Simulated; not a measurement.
# BSi2H3Cl: results and run times by method

BSi2H3Cl has 7 atoms, and is taken here with a charge of −1 and with spin multiplicity 1. A run at the CCSD(T)/def2-TZVPPD level (235 basis functions) needed 1.8 min, on 2 threads of an Arm Neoverse V2. Every run below took under five minutes.

Neighbour distances: Si–Si 2.66 Å, B–Si 1.82 to 1.84 Å, Cl–H 1.29 Å, Si–H 1.51 Å. No bond of normal length joins BSi2H2 and HCl, which come within 3.54 Å. Single points, computed with an electronic-structure code. Settings: def2-TZVPPD (235 functions). Each run used 2 threads of an Arm Neoverse V2.
- PBE-D4: 3.4 s; energy −1065.28897 hartree
- r²SCAN-D4: 7.5 s; energy −1065.70206 hartree
- B3LYP-D4: 5.5 s; energy −1065.87529 hartree
- PBE0-D4: 5.5 s; energy −1065.37530 hartree, HOMO–LUMO gap 3.17 eV
- ωB97M-V: 17 s; energy −1065.71560 hartree
- CCSD(T) (16 frozen orbitals): 1.8 min; energy −1064.35451 hartree, correlation energy −0.64524 hartree

With matching settings and hardware, r²SCAN-D4 took about 2.2 times as long as PBE-D4, ωB97M-V about 5.1 times and CCSD(T) about 32 times.

The CCSD(T) run was launched with `dft run in.yaml --threads 2 --pin off --events-out ev --progress --plain --max-ram 4352MiB`.

Each time is the wall time of a single run on a host shared with other jobs, which makes it rough. The program was a development build of December 2026, and later builds may differ in speed. Unless noted, its times include a search for a lower state from other starts. Results belong to these settings; their convergence is not shown here.
